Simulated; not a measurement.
# Timings for BH4OCl: r²SCAN and PBE0

BH4OCl has 7 atoms, and is taken here as neutral and with spin multiplicity 1. A geometry optimisation at the PBE0-D4/def2-SVP level (66 basis functions) needed 42 s, on 1 thread of an AMD EPYC 7R43 (Zen 3).

Neighbour distances at the start include: B–Cl 1.77 Å, B–O 1.37 Å, O–H 0.96 Å, B–H 1.20 Å. No bond of normal length joins BH2OCl and H2, which come within 2.22 Å. Geometry optimisation, run with an electronic-structure code. Settings: def2-SVP (66 functions). PBE0-D4 took 42 s on 1 thread of an AMD EPYC 7R43 (Zen 3). Result: energy −562.24592 hartree, dipole 1.34 D.

Neighbour distances at the start include: B–Cl 1.77 Å, B–O 1.37 Å, O–H 0.97 Å, B–H 1.20 Å. No bond of normal length joins BH2OCl and H2, which come within 2.22 Å. Geometry optimisation, computed with an electronic-structure code. Settings: def2-SVP (66 functions). r²SCAN took 2.1 min on 1 thread of an Arm Neoverse N1. Result: energy −562.42836 hartree, dipole 1.37 D.

The PBE0-D4 run was launched with `dft run input.yaml --threads 1 --pin off --max-ram 2048MiB --backend cpu --events-out ev --progress --plain --runs-dir out`.

Times are wall-clock times, each measured once on a shared host, where other jobs can slow it. The program was a development build of December 2026, and later builds may differ in speed. Unless noted, its times include a search for a lower state from other starts. The results hold for the settings shown, and need not be converged.
